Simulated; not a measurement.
# How long does r²SCAN take for La2NO2?

The system is a crystal of composition La2NO2. A run at the r²SCAN level (5 atoms, 12×12×6 k mesh) took 28 s, on 1 thread of an Intel Xeon 6975P-C (Granite Rapids).

Starting cell: 5 atoms, space group P3m1, edges of 3.960, 3.960 and 6.211 Å, angles of 90°, 90° and 120°, 16.86 Å³ per atom. Relaxation of cell and atoms, run with an electronic-structure code. Settings: plane waves to 420 eV with PAW; a 12×12×6 k mesh; no spin polarisation. PBE took 1.7 min on 1 thread of an Intel Xeon 6975P-C (Granite Rapids). Result: relaxed volume 16.86 Å³/atom, no gap.

Another cell: 5 atoms, space group P3m1, edges of 3.952, 3.952 and 6.233 Å, angles of 90°, 90° and 120°, 16.86 Å³ per atom. Single point with forces and stress, run with an electronic-structure code. Settings: plane waves to 500 eV with PAW; a 12×12×6 k mesh; no spin polarisation. r²SCAN took 28 s on 1 thread of an Intel Xeon 6975P-C (Granite Rapids). Result: no gap, pressure −1.2 GPa, largest force 0.045 eV/Å.

The r²SCAN run was launched with `dft run input.yaml --threads 1 --pin off --max-ram 2560MiB --backend cpu --events-out ev --progress --plain --runs-dir out`.

Times are wall-clock times, each measured once on a shared host, where other jobs can slow it. The times of the program are those of a development build of December 2026. The results hold for the settings shown, and need not be converged.
